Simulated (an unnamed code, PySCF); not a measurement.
# Timings for C4H8Si: BLYP, CCSD(T) and more

C4H8Si (SMILES C=CC1C[SiH2]1) has 13 atoms, and is taken here as neutral and with spin multiplicity 1. A run at the CCSD(T)/def2-TZVPP level (278 basis functions) needed 3.3 min in the unnamed code, on 4 threads of an Arm Neoverse V1.

Neighbour distances: Si–C 1.85 to 1.87 Å, C–C 1.33 to 1.53 Å, Si–H 1.48 Å, C–H 1.08 to 1.09 Å. Single points, run with the unnamed code. Each one ran with 4 threads of an Arm Neoverse V1.

| Method | Basis | Energy (hartree) | Correlation energy (hartree) | HOMO–LUMO gap (eV) | Dipole (D) | Wall time | Notes |
| --- | --- | --- | --- | --- | --- | --- | --- |
| BLYP-D4 | def2-TZVPP (278 functions) | −446.66616 | – | 4.29 | – | 2.9 s |  |
| revPBE-D4 | def2-TZVPP (278 functions) | −446.65908 | – | 4.34 | – | 2.7 s |  |
| B97M-V | def2-TZVPP (278 functions) | −446.66726 | – | 4.70 | – | 11 s |  |
| r²SCAN-D4 | def2-TZVPP (278 functions) | −446.61001 | – | 4.71 | 0.75 | 6.5 s | also forces |
| CAM-B3LYP-D4 | def2-TZVPP (278 functions) | −446.65091 | – | 8.42 | – | 4.0 s |  |
| HSE06-D4 | def2-TZVPP (278 functions) | −446.40644 | – | 5.41 | – | 3.8 s |  |
| PBE0-D4 | def2-TZVPP (278 functions) | −446.42346 | – | 6.18 | – | 3.4 s |  |
| B2PLYP | def2-TZVPP (278 functions) | −446.46024 | – | – | – | 7.0 s | 9 frozen orbitals |
| MP2 | def2-QZVPP (538 functions) | −445.91239 | −0.83887 | – | – | 32 s | 9 frozen orbitals |
| RPA@PBE | def2-TZVPP (278 functions) | −446.34313 | −1.33849 | – | – | 6.0 s | 9 frozen orbitals |
| CCSD(T) | def2-TZVPP (278 functions) | −445.93284 | −0.87535 | – | – | 3.3 min | 9 frozen orbitals |

On like hardware and at like settings, B2PLYP/def2-TZVPP took about 2.4 times as long as BLYP-D4/def2-TZVPP, RPA@PBE/def2-TZVPP about 2.1 times and CCSD(T)/def2-TZVPP about 68 times. No ratio to BLYP-D4/def2-TZVPP is drawn for r²SCAN-D4/def2-TZVPP or MP2/def2-QZVPP, since the runs differ in settings.

Another geometry was used too. Neighbour distances: Si–C 1.87 to 1.91 Å, C–C 1.33 to 1.54 Å, Si–H 1.45 Å, C–H 1.08 Å. NMR calculations with field gradients, computed with PySCF 2.14.0 (with in-house routines). Settings: density fitting.

| Method | Basis | Mean C shielding (ppm) | Mean H shielding (ppm) | HOMO–LUMO gap (eV) | Notes |
| --- | --- | --- | --- | --- | --- |
| PW91 | def2-TZVP (209 functions) | 116.3 | 28.53 | 4.09 | also a triplet excitation |
| PBE0 | 6-311+G(2d,p) (191 functions) | 121.0 | 28.66 | 5.84 |  |

The CCSD(T)/def2-TZVPP run was launched with `dft run in.yaml --threads 4 --pin off --events-out ev --progress --plain --max-ram 10444MiB`.

Each time is the wall time of a single run on a host shared with other jobs, which makes it rough. The unnamed code was a development build of December 2026, and later builds may differ in speed. Unless noted, its times include a search for a lower state from other starts. Results belong to these settings; their convergence is not shown here.
